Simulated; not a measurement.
# How long does r²SCAN take for C3H5Cl2Ga?

C3H5Cl2Ga has 11 atoms, and is taken here as neutral and with spin multiplicity 1. A run at the r²SCAN-D4/def2-SVP level (135 basis functions) took 1.1 s, on 2 threads of an AMD EPYC 9R45 (Zen 5). Every run below took under ten seconds.

Neighbour distances: C–Cl 1.70 to 1.80 Å, C–C 1.33 to 1.48 Å, C–H 1.08 to 1.09 Å. No bond of normal length joins C3H4Cl2, Ga and H, which come within 2.03 Å. Single points, run with an electronic-structure code. Hardware for each run: 2 threads of an AMD EPYC 9R45 (Zen 5).
- r²SCAN-D4 (def2-SVP, 135 functions; no search from other starts): 1.1 s; energy −2961.74411 hartree, HOMO–LUMO gap 2.96 eV
- HF (STO-3G, 56 functions): 0.70 s; energy −2924.94649 hartree

No ratio is drawn from the two times, since the runs differ in settings.

The r²SCAN-D4/def2-SVP run was launched with `dft run input.yaml --threads 2 --pin off --max-ram 6090MiB --events-out events.jsonl --progress --plain --runs-dir runs`.

Each time is the wall time of a single run on a host shared with other jobs, which makes it rough. The times of the program are those of a development build of December 2026. Unless noted, its times include a search for a lower state from other starts. Results belong to these settings; their convergence is not shown here.
